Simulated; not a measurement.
# RbBr2: results and run times by method

RbBr2 has 3 atoms, and is taken here with a charge of −1 and with spin multiplicity 3, which need not be its ground state. A run at the RPA@PBE/def2-TZVPD level (147 basis functions) needed 4.3 s, on 4 threads of an Arm Neoverse V2, building on an earlier run. Every run below took under a minute.

Neighbour distances: Rb–Br 3.41 Å, Br–Br 2.87 Å. Single points, run with an electronic-structure code. Settings: def2-TZVPD (147 functions); unrestricted; no search from other starts; core potential; started from an earlier run. Each one ran with 4 threads of an Arm Neoverse V2.

| Method | Energy (hartree) | Correlation energy (hartree) | Wall time | Notes |
| --- | --- | --- | --- | --- |
| PBE-D4 | −5171.74843 | – | 3.0 s |  |
| B97M-V | −5171.60968 | – | 14 s |  |
| r²SCAN-D4 | −5172.50438 | – | 7.5 s |  |
| PBE0-D4 | −5171.92341 | – | 4.1 s |  |
| r²SCAN0-D4 | −5172.48666 | – | 8.5 s |  |
| ωB97M-V | −5172.16357 | – | 14 s |  |
| B2PLYP | −5171.66582 | – | 6.0 s | 18 frozen orbitals |
| MP2 | −5169.36833 | −0.62495 | 3.3 s | 18 frozen orbitals |
| RPA@PBE | −5169.66484 | −0.95629 | 4.3 s | 18 frozen orbitals |

No ratio to PBE-D4 is drawn for the higher levels, because of a start from an earlier run. The highest filled level lies above zero in at least one run, where the extra charge is then held only by the finite basis.

The RPA@PBE run was launched with `dft run in.yaml --threads 4 --pin off --events-out ev --progress --plain --max-ram 3916MiB`.

Each time is the wall time of a single run on a shared host, where other jobs can slow it. The times of the program are those of a development build of December 2026. Results belong to these settings; their convergence is not shown here.
